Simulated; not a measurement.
# Co2Si2: results and run times by method

Co2Si2 has 4 atoms, and is taken here as neutral and with spin multiplicity 3, which need not be its ground state. A run at the HSE06-D4/def2-TZVP level (164 basis functions) finished in 15 s, on 4 threads of an Arm Neoverse V2, building on an earlier run. Every run below took under a minute.

Neighbour distances: Co–Co 2.21 Å, Co–Si 2.17 to 2.23 Å, Si–Si 2.43 Å. Single points, run with an electronic-structure code. Settings: def2-TZVP (164 functions); unrestricted; no search from other starts; started from an earlier run. Each one ran with 4 threads of an Arm Neoverse V2.

| Method | Energy (hartree) | Wall time |
| --- | --- | --- |
| PBE-D4 | −3343.84173 | 8.5 s |
| r²SCAN-D4 | −3344.46803 | 36 s |
| BHLYP-D4 | −3344.34402 | 28 s |
| HSE06-D4 | −3343.77451 | 15 s |
| PBE0-D4 | −3343.79734 | 17 s |

No ratio to PBE-D4 is drawn for the higher levels, because of a start from an earlier run. ⟨S²⟩ of the unrestricted determinant reaches 3.59, against 2.00 for a pure spin state.

The HSE06-D4 run was launched with `dft run in.yaml --threads 4 --pin off --events-out ev --progress --plain --max-ram 4787MiB`.

Each time is the wall time of a single run on a shared host, where other jobs can slow it. The times of the program are those of a development build of December 2026. The results hold for the settings shown, and need not be converged.
